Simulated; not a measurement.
# Mg2Te: results and run times by method

Mg2Te has 3 atoms, and is taken here with a charge of +1 and with spin multiplicity 2. A run at the CCSD(T)/def2-TZVPP level (114 basis functions) finished in 17 s, on 4 threads of an Arm Neoverse V2, building on an earlier run. Every run below took under a minute.

Neighbour distances: Mg–Te 2.68 Å, Mg–Mg 2.76 Å. Single points, computed with an electronic-structure code. Settings: unrestricted; core potential. Hardware for each run: 4 threads of an Arm Neoverse V2.
- PBE-D4 (def2-TZVP, 114 functions; no search from other starts; started from an earlier run): 1.3 s; energy −667.73481 hartree
- r²SCAN-D4 (def2-TZVP, 114 functions; no search from other starts; started from an earlier run): 3.6 s; energy −668.03621 hartree
- PBE0-D4 (def2-TZVP, 114 functions): 2.5 s; energy −667.78695 hartree
- CCSD(T) (def2-TZVPP, 114 functions; 6 frozen orbitals; no search from other starts; started from an earlier run): 17 s; energy −666.87703 hartree, correlation energy −0.82643 hartree

No ratio to PBE-D4/def2-TZVP is drawn for r²SCAN-D4/def2-TZVP, PBE0-D4/def2-TZVP or CCSD(T)/def2-TZVPP, because of different settings or a start from an earlier run.

The CCSD(T)/def2-TZVPP run was launched with `dft run in.yaml --threads 4 --pin off --events-out ev --progress --plain --max-ram 3916MiB`.

Times are wall-clock times, each measured once on a host shared with other jobs, which makes it rough. The times of the program are those of a development build of December 2026. Unless noted, its times include a search for a lower state from other starts. The results hold for the settings shown, and need not be converged.
